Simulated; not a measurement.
# Timings for Zn8Al16O33: PBEsol and HSE06

The system is a supercell of composition Zn8Al16O33 with a charge of −2 per cell. A relaxation of the atoms at the HSE06 level (57 atoms, 1×1×1 shifted k mesh) finished in 12 s, on one NVIDIA GB200 GPU and 8 threads of an Arm Neoverse V2.

Starting cell: 57 atoms, edges of 8.091 Å, angles of 90°, 9.29 Å³ per atom. Relaxation of the atoms, computed with an electronic-structure code. Further output: populations and analysis of states. Settings: plane waves to 420 eV with PAW; a 1×1×1 shifted k mesh; no spin polarisation; symmetry off. HSE06 took 12 s on one NVIDIA GB200 GPU and 8 threads of an Arm Neoverse V2. Result: gap 4.69 eV.

Starting cell: 57 atoms, edges of 8.091 Å, angles of 90°, 9.29 Å³ per atom. Its atoms' positions may differ from those above. Relaxation of the atoms, run with an electronic-structure code. Further output: populations. Settings: plane waves to 420 eV with PAW; a 1×1×1 shifted k mesh; no spin polarisation; symmetry off. PBEsol took 7.8 s on one NVIDIA GB200 GPU and 8 threads of an Arm Neoverse V2. Result: gap 2.79 eV.

The HSE06 run was launched with `dft run in.yaml --threads 8 --pin off --max-ram 118750MiB --runs-dir r --events-out ev --progress --plain --backend cuda --devices 0, --max-vram 170GiB`.

Each time is the wall time of a single run on a host shared with other jobs, which makes it rough. Other jobs may have used the GPU too. The program was a development build of December 2026, and later builds may differ in speed. Gaps lie between the cell's highest filled and lowest empty level on the k mesh. The 1×1×1 mesh is coarse, and a denser one would cost more. Results belong to these settings; their convergence is not shown here.
